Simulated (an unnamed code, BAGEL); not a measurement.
# CH4MgOS at 4 levels of theory: results, times and hardware

CH4MgOS (SMILES C[S][Mg][OH]) has 8 atoms, and is taken here as neutral and with spin multiplicity 1. A run at the B3LYP/6-31G* level (72 basis functions) took 7.2 s in BAGEL, on 1 thread of an Arm Neoverse V2.

Neighbour distances include: Mg–S 2.28 Å, C–S 1.83 Å, Mg–O 1.76 Å, O–H 0.95 Å. Single points, run with BAGEL 1.2.2. Settings: 6-31G* (72 functions); density fitting with qzvpp-jkfit. Each one ran with 1 thread of an Arm Neoverse V2.
- HF: 1.2 s; energy −712.23466 hartree, HOMO–LUMO gap 10.45 eV, dipole 1.90 D
- B3LYP: 7.2 s; energy −714.07340 hartree, HOMO–LUMO gap 4.84 eV, dipole 1.74 D
- PBE0: 7.2 s; energy −713.65901 hartree, HOMO–LUMO gap 5.39 eV, dipole 1.79 D

No ratio to HF is drawn for B3LYP or PBE0, because of a very short run.

Neighbour distances at the start include: Mg–S 2.44 Å, C–S 1.75 Å, Mg–O 1.95 Å, O–H 1.02 Å. Geometry optimisation, run with the unnamed code. Settings: def2-SVP (84 functions). revPBE-D4 took 10 s on 1 thread of an AMD EPYC 9R45 (Zen 5). Result: energy −713.65713 hartree, dipole 2.31 D.

The B3LYP/6-31G* run was launched with `BAGEL_NUM_THREADS=1 BAGEL input.json > input.out`.

Each time is the wall time of a single run on a host shared with other jobs, which makes it rough. The times of the unnamed code are those of a development build of December 2026. Unless noted, its times include a search for a lower state from other starts. Results belong to these settings; their convergence is not shown here.
